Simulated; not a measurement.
# CH5NZn: results and run times by method

CH5NZn has 8 atoms, and is taken here as neutral and with spin multiplicity 1. A run at the r²SCAN-D4/def2-SVP level (84 basis functions) took 0.93 s, on 2 threads of an Intel Xeon 6975P-C (Granite Rapids).

Neighbour distances: Zn–N 1.89 Å, C–N 1.36 Å, Zn–H 1.51 Å, C–H 1.10 Å. Single points, computed with an electronic-structure code. Each one ran with 2 threads of an Intel Xeon 6975P-C (Granite Rapids).

| Method | Basis | Energy (hartree) | HOMO–LUMO gap (eV) | Wall time | Notes |
| --- | --- | --- | --- | --- | --- |
| r²SCAN-D4 | def2-SVP (84 functions) | −1874.67996 | 0.35 | 0.93 s | no search from other starts |
| HF | STO-3G (33 functions) | −1851.19868 | – | 0.93 s |  |

No cost ratio is given, since the runs differ in settings.

The r²SCAN-D4/def2-SVP run was launched with `dft run input.yaml --threads 2 --pin off --max-ram 5220MiB --events-out events.jsonl --progress --plain --runs-dir runs`.

Each time is the wall time of a single run on a host shared with other jobs, which makes it rough. The program was a development build of December 2026, and later builds may differ in speed. Unless noted, its times include a search for a lower state from other starts. The results hold for the settings shown, and need not be converged.
